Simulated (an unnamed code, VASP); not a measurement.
# What PBE and HSE06 cost for InGa3P4

The system is a crystal of composition InGa3P4. A run at the HSE06 level (8 atoms, 4×4×2 k mesh) finished in 2.3 min in the unnamed code, on 4 threads of an Intel Xeon Platinum 8259CL (Cascade Lake).

Cell: 8 atoms, space group P-4m2, edges of 3.927, 3.927 and 11.177 Å, angles of 90°, 21.55 Å³ per atom. Single points with forces, stress and bands on a path, computed with the unnamed code. Settings: no spin polarisation. Each one ran with 4 threads of an Intel Xeon Platinum 8259CL (Cascade Lake).
- PBE (plane waves to 420 eV with PAW; 6×6×2 mesh): 11 s; gap 1.31 eV, pressure 2.2 GPa, largest force 0.018 eV/Å
- r²SCAN (plane waves to 500 eV with PAW; 6×6×2 mesh): 11 s; gap 1.73 eV, pressure 0.0 GPa, largest force 0.002 eV/Å
- HSE06 (plane waves to 420 eV with PAW; 4×4×2 mesh): 2.3 min; gap 2.20 eV, pressure 0.5 GPa, largest force 0.068 eV/Å
- PBE0 (plane waves to 420 eV with PAW; 4×4×2 mesh): 2.1 min; gap 2.86 eV, pressure 0.2 GPa, largest force 0.072 eV/Å

No ratio to PBE is drawn for r²SCAN, HSE06 or PBE0, since the runs differ in settings.

Starting cell: 8 atoms, space group P-4m2, edges of 3.967, 3.967 and 11.275 Å, angles of 90°, 22.18 Å³ per atom. Relaxation of cell and atoms, run with VASP 6.6.1. Settings: plane waves to 600 eV with PAW (Ga_d, In_d, P); a 6×6×2 k mesh; no spin polarisation; r²SCAN. Result: relaxed volume 21.53 Å³/atom, gap 1.73 eV.

The HSE06 run was launched with `dft run input.yaml --threads 4 --pin off --max-ram 6451MiB --backend cpu --events-out ev --progress --plain --runs-dir out`.

Times are wall-clock times, each measured once on a shared host, where other jobs can slow it. The unnamed code was a development build of December 2026, and later builds may differ in speed. Gaps are read on the k mesh, which can miss the band edges. Results belong to these settings; their convergence is not shown here.
